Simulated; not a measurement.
# Nb3P at 2 levels of theory: results, times and hardware

The system is a crystal of composition Nb3P. A relaxation of cell and atoms at the r²SCAN level (8 atoms, 4×4×4 k mesh) finished in 62 s, on 1 thread of an Arm Neoverse V1.

Starting cell: 8 atoms, space group Pm-3n, edges of 5.141 Å, angles of 90°, 16.99 Å³ per atom. Relaxations of cell and atoms, computed with an electronic-structure code. Settings: a 4×4×4 k mesh; no spin polarisation.

| Method | Basis | Relaxed volume (Å³/atom) | Gap (eV) | Wall time | Hardware |
| --- | --- | --- | --- | --- | --- |
| PBE | PAW, 420 eV | 16.14 | none | 32 s | 1 thread, Intel Xeon Platinum 8259CL (Cascade Lake) |
| r²SCAN | PAW, 500 eV | 16.03 | none | 62 s | 1 thread, Arm Neoverse V1 |

No ratio is drawn from the two times, since the runs differ in hardware and settings.

The r²SCAN run was launched with `dft run input.yaml --threads 1 --pin off --max-ram 3072MiB --backend cpu --events-out ev --progress --plain --runs-dir out`.

Times are wall-clock times, each measured once on a shared host, where other jobs can slow it. The program was a development build of December 2026, and later builds may differ in speed. Results belong to these settings; their convergence is not shown here.
